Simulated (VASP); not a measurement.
# What PBE and r²SCAN cost for K7F8

The system is a supercell of composition K7F8. A run at the r²SCAN level (15 atoms, 4×4×4 k mesh) took 37 min in VASP, with 1 MPI rank on an Intel Xeon (Emerald Rapids).

Cell: 15 atoms, edges of 7.642 Å, angles of 60°, 21.04 Å³ per atom. Single point with forces, stress, populations and fields on a grid, run with VASP 6.6.1. Settings: plane waves to 520 eV with PAW (F, K_sv); a 4×4×4 k mesh; spin-polarised. PBE took 14 min with 1 MPI rank on an AMD EPYC (Zen 5). Result: no gap, pressure 0.1 GPa, largest force 0.395 eV/Å, net moment 0.99 μB.

Another structure of this composition: 15 atoms, edges of 7.552 Å, angles of 60°, 20.30 Å³ per atom. Single point with forces, stress and populations, computed with VASP 6.6.1. Settings: plane waves to 580 eV with PAW (F, K_sv); a 4×4×4 k mesh; spin-polarised. r²SCAN took 37 min with 1 MPI rank on an Intel Xeon (Emerald Rapids). Result: no gap, pressure −0.6 GPa, largest force 0.478 eV/Å, net moment 1.00 μB.

The time of r²SCAN includes a first step with PBE, which took 9.8 min.

Each step of the r²SCAN run was launched with `mpirun -np 1 vasp_std > vasp.out`.

Times are wall-clock times, each measured once on a host shared with other jobs, which makes it rough. Results belong to these settings; their convergence is not shown here.
